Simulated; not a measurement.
# How long does r²SCANh take for YSi11N15?

The system is a supercell of composition YSi11N15 with a charge of +2 per cell. A run at the r²SCANh level (27 atoms, 1×1×1 shifted k mesh) finished in 11 s, on 8 threads of an AMD EPYC 9R45 (Zen 5). Every run below took under a minute.

Starting cell: 27 atoms, edges of 7.663, 7.663 and 5.852 Å, angles of 90°, 90° and 120°, 11.02 Å³ per atom. Relaxation of the atoms, computed with an electronic-structure code. Settings: plane waves to 420 eV with PAW (an earlier set); a 1×1×1 k mesh; no spin polarisation. PBE took 10 s on 8 threads of an Intel Xeon 6975P-C (Granite Rapids). Result: gap 0.10 eV.

Cell: 27 atoms, edges of 7.663, 7.663 and 5.852 Å, angles of 90°, 90° and 120°, 11.02 Å³ per atom. Its atoms' positions may differ from those above. Single point with forces, run with an electronic-structure code. Settings: plane waves to 500 eV with PAW (an earlier set); a 1×1×1 shifted k mesh; no spin polarisation. r²SCANh took 11 s on 8 threads of an AMD EPYC 9R45 (Zen 5). Result: gap 0.54 eV, largest force 13.877 eV/Å.

At one k point in this cell, the results of r²SCANh may be off. The forces show that the atoms are well away from equilibrium.

The r²SCANh run was launched with `dft run input.yaml --threads 8 --pin off --max-ram 18841MiB --backend cpu --events-out ev --progress --plain --runs-dir out`.

Times are wall-clock times, each measured once on a host shared with other jobs, which makes it rough. The times of the program are those of a development build of December 2026. Gaps lie between the cell's highest filled and lowest empty level on the k mesh. The 1×1×1 mesh is coarse, and a denser one would cost more. The results hold for the settings shown, and need not be converged.
